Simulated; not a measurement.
# BPNH2F3: results and run times by method

BPNH2F3 (SMILES NB(F)P(F)F) has 8 atoms, and is taken here as neutral and with spin multiplicity 1. A run at the r²SCAN-D4/def2-SVP level (98 basis functions) finished in 1.5 s, on 1 thread of an Intel Xeon 6975P-C (Granite Rapids). Every run below took under ten seconds.

Neighbour distances include: P–F 1.64 to 1.65 Å, B–P 1.98 Å, B–F 1.33 Å, B–N 1.37 Å. Single points, computed with an electronic-structure code. Hardware for each run: 1 thread of an Intel Xeon 6975P-C (Granite Rapids).

| Method | Basis | Energy (hartree) | HOMO–LUMO gap (eV) | Wall time | Notes |
| --- | --- | --- | --- | --- | --- |
| r²SCAN-D4 | def2-SVP (98 functions) | −721.23227 | 4.21 | 1.5 s | no search from other starts |
| HF | STO-3G (36 functions) | −710.40059 | – | 0.18 s |  |

No cost ratio is given, since the runs differ in settings.

The r²SCAN-D4/def2-SVP run was launched with `dft run input.yaml --threads 1 --pin off --max-ram 2610MiB --events-out events.jsonl --progress --plain --runs-dir runs`.

Each time is the wall time of a single run on a host shared with other jobs, which makes it rough. The times of the program are those of a development build of December 2026. Unless noted, its times include a search for a lower state from other starts. Results belong to these settings; their convergence is not shown here.
